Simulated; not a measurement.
# Timings for CH4BGe: HF and r²SCAN

CH4BGe (SMILES [BH+][CH2][GeH]) has 7 atoms, and is taken here with a charge of +1 and with spin multiplicity 1. A run at the r²SCAN-D4/def2-SVP level (80 basis functions) took 1.7 s, on 2 threads of an Intel Xeon at 2.5 GHz (Skylake/Cascade Lake). Every run below took under ten seconds.

Neighbour distances include: Ge–C 2.24 Å, B–C 1.42 Å, Ge–H 1.62 Å, C–H 1.09 Å. Single points, computed with an electronic-structure code. Hardware for each run: 2 threads of an Intel Xeon at 2.5 GHz (Skylake/Cascade Lake).
- r²SCAN-D4 (def2-SVP, 80 functions; no search from other starts): 1.7 s; energy −2141.64116 hartree
- HF (STO-3G, 32 functions): 0.38 s; energy −2115.55223 hartree

No ratio is drawn from the two times, since the runs differ in settings.

The r²SCAN-D4/def2-SVP run was launched with `dft run input.yaml --threads 2 --pin off --max-ram 4350MiB --events-out events.jsonl --progress --plain --runs-dir runs`.

Each time is the wall time of a single run on a shared host, where other jobs can slow it. The times of the program are those of a development build of December 2026. Unless noted, its times include a search for a lower state from other starts. Results belong to these settings; their convergence is not shown here.
